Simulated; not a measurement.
# Cr2S3 at 7 levels of theory: results, times and hardware

Cr2S3 has 5 atoms, and is taken here as neutral and with spin multiplicity 1. A run at the CCSD(T)/def2-TZVP level (201 basis functions) needed 5.7 min, on 4 threads of an AMD EPYC 7R43 (Zen 3), building on an earlier run. Every run below took under ten minutes.

Neighbour distances: Cr–Cr 2.36 Å, Cr–S 1.96 to 2.17 Å. Single points, computed with an electronic-structure code. Settings: def2-TZVP (201 functions); no search from other starts; started from an earlier run. Hardware for each run: 4 threads of an AMD EPYC 7R43 (Zen 3).

| Method | Energy (hartree) | Correlation energy (hartree) | HOMO–LUMO gap (eV) | Dipole (D) | Wall time | Notes |
| --- | --- | --- | --- | --- | --- | --- |
| PBE-D4 | −3282.70655 | – | – | 4.42 | 13 s | also forces |
| r²SCAN-D4 | −3283.48483 | – | 0.40 | – | 27 s |  |
| HF | −3279.02522 | – | 8.92 | – | 28 s |  |
| PBE0-D4 | −3282.71286 | – | 2.79 | – | 39 s |  |
| r²SCAN0-D4 | −3283.31886 | – | 3.17 | – | 27 s |  |
| ωB97X-V | −3283.06441 | – | 7.24 | – | 67 s |  |
| CCSD(T) | −3280.63655 | −1.61131 | – | – | 5.7 min | 25 frozen orbitals |

No ratio to PBE-D4 is drawn for the higher levels, since the runs differ in settings. The T1 diagnostic reaches 0.072, so coupled cluster is less dependable here than usual.

The CCSD(T) run was launched with `dft run in.yaml --threads 4 --pin off --events-out ev --progress --plain --max-ram 4787MiB`.

Each time is the wall time of a single run on a shared host, where other jobs can slow it. The times of the program are those of a development build of December 2026. The results hold for the settings shown, and need not be converged.
